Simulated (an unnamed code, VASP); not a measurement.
# BeH2: results and run times by method

The system is a crystal of composition BeH2. A run at the HSE06 level (3 atoms, 8×8×8 k mesh) needed 2.9 min in VASP, with 1 MPI rank on an Intel Xeon.

Cell: 3 atoms, space group Fm-3m, edges of 2.793 Å, angles of 60°, 5.14 Å³ per atom. Single points, computed with VASP 6.6.1. Settings: plane waves to 520 eV with PAW (Be, H); an 8×8×8 k mesh; no spin polarisation.

| Method | Gap (eV) | Pressure (GPa) | Wall time | Hardware |
| --- | --- | --- | --- | --- |
| PBE | none | 0.0 | 5.1 s | 1 MPI rank, Intel Xeon 6975P-C (Granite Rapids) |
| r²SCAN | none | −0.7 | 18 s | 1 MPI rank, Intel Xeon 6975P-C (Granite Rapids) |
| HSE06 | none | −1.4 | 2.9 min | 1 MPI rank, Intel Xeon |

No ratio to PBE is drawn for r²SCAN or HSE06, because of different hardware or possibly different loads on the hosts. The times of r²SCAN and HSE06 include a first step with PBE, which took 4.9 s and 3.5 s.

The cell is the same as above. Single points with forces and stress, computed with the unnamed code. Settings: no spin polarisation.

| Method | Basis | k mesh | Gap (eV) | Pressure (GPa) | Notes |
| --- | --- | --- | --- | --- | --- |
| PBE | PAW, 420 eV | 12×12×12 | none | 0.6 | also bands on a path and fields on a grid |
| r²SCAN | PAW, 500 eV | 8×8×8 | none | −0.5 | also fields on a grid |
| HSE06 | PAW, 420 eV | 8×8×8 | none | −1.3 |  |

No ratio to PBE is drawn for r²SCAN or HSE06, since the runs differ in hardware or settings.

Starting cell: 3 atoms, space group Fm-3m, edges of 2.798 Å, angles of 60°, 5.16 Å³ per atom. Relaxation of cell and atoms, computed with VASP 6.6.1. Settings: plane waves to 660 eV with PAW (Be, H); a 10×10×10 k mesh; no spin polarisation. r²SCAN took 31 s with 1 MPI rank on an Intel Xeon. Result: relaxed volume 5.14 Å³/atom, no gap.

The time of r²SCAN includes a first relaxation with PBE, which took 5.7 s.

Each step of the HSE06 (VASP) run was launched with `mpirun -np 1 vasp_std > vasp.out`.

Each time is the wall time of a single run on a host shared with other jobs, which makes it rough. Results belong to these settings; their convergence is not shown here.
